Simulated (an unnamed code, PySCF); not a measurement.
The cost of calculations on C5H7Br

C5H7Br (SMILES C=CC(Br)=CC) has 13 atoms, and is taken here as neutral and with spin multiplicity 1. A run at the CCSD(T)/def2-SVP level (137 basis functions) took 48 s in the unnamed code, on 2 threads of an Arm Neoverse V1.

Neighbour distances: C–Br 1.92 Å, C–C 1.35 to 1.49 Å, C–H 1.10 to 1.11 Å. Single points, computed with the unnamed code. Each one ran with 2 threads of an Arm Neoverse V1.

Method   Basis                       Energy (hartree)  Correlation energy (hartree)  Wall time  Notes
MP2      def2-TZVPP (301 functions)  −2766.95975       −1.10138                      14 s       14 frozen orbitals
CCSD(T)  def2-SVP (137 functions)    −2766.32622       −0.99529                      48 s       14 frozen orbitals

No ratio is drawn from the two times, since the runs differ in settings.

Another geometry was used too. Neighbour distances: C–Br 1.93 Å, C–C 1.33 to 1.49 Å, C–H 1.08 to 1.09 Å. TDDFT calculation with polarisability, computed with PySCF 2.14.0 (with in-house routines). Settings: def2-SVPD (197 functions); density fitting; PBE0 (6 singlets and 2 triplets). Result: lowest singlet excitation 5.23 eV, HOMO–LUMO gap 5.63 eV.

Neighbour distances: C–Br 1.93 Å, C–C 1.33 to 1.49 Å, C–H 1.08 to 1.09 Å. Single point, computed with the unnamed code. Settings: def2-SVP (137 functions); no search from other starts. r²SCAN-D4 took 3.3 s on 2 threads of an Arm Neoverse V1. Result: energy −2768.27703 hartree, HOMO–LUMO gap 4.06 eV.

The CCSD(T)/def2-SVP run was launched with:
    dft run input.yaml --threads 2 --pin off --max-ram 5220MiB --events-out events.jsonl --progress --plain --runs-dir runs

Times are wall-clock times, each measured once on a shared host, where other jobs can slow it. The times of the unnamed code are those of a development build of December 2026. Unless noted, its times include a search for a lower state from other starts. Results belong to these settings; their convergence is not shown here.
